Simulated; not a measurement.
# BSi47C47: results and run times by method

The system is a supercell of composition BSi47C47 with a charge of −2 per cell. A run at the HSE06 level (95 atoms, 1×1×1 shifted k mesh) finished in 9.3 min, on 8 threads of an Arm Neoverse V1, building on an earlier run. Every run below took under ten minutes.

Cell: 95 atoms, edges of 10.718, 10.718 and 10.129 Å, angles of 90°, 90° and 120°, 10.61 Å³ per atom. Single points with forces, computed with an electronic-structure code. Settings: spin-polarised; total moment held. Each one ran with 8 threads of an Arm Neoverse V1.

| Method | Basis | k mesh | Gap (eV) | Largest force (eV/Å) | Net moment (μB) | Wall time | Notes |
| --- | --- | --- | --- | --- | --- | --- | --- |
| PBE | PAW (an earlier set), 420 eV | 2×2×2 shifted | 0.22 | 0.100 | 1.00 | 2.5 min | started from an earlier run; also populations, field gradients and analysis of states |
| r²SCAN | PAW (an earlier set), 500 eV | 1×1×1 shifted | 0.73 | 0.332 | 1.00 | 55 s |  |
| HSE06 | PAW (an earlier set), 420 eV | 1×1×1 shifted | – | 0.255 | – | 9.3 min | started from an earlier run; also populations, field gradients and analysis of states |

No ratio to PBE is drawn for r²SCAN or HSE06, since the runs differ in settings. At one k point in this cell, the results of HSE06 may be off.

The HSE06 run was launched with `dft run input.yaml --threads 8 --pin off --max-ram 19783MiB --backend cpu --events-out ev --progress --plain --runs-dir out`.

Each time is the wall time of a single run on a shared host, where other jobs can slow it. The program was a development build of December 2026, and later builds may differ in speed. With spin, its times can include a search for a lower state. Gaps lie between the cell's highest filled and lowest empty level on the k mesh. Results belong to these settings; their convergence is not shown here.
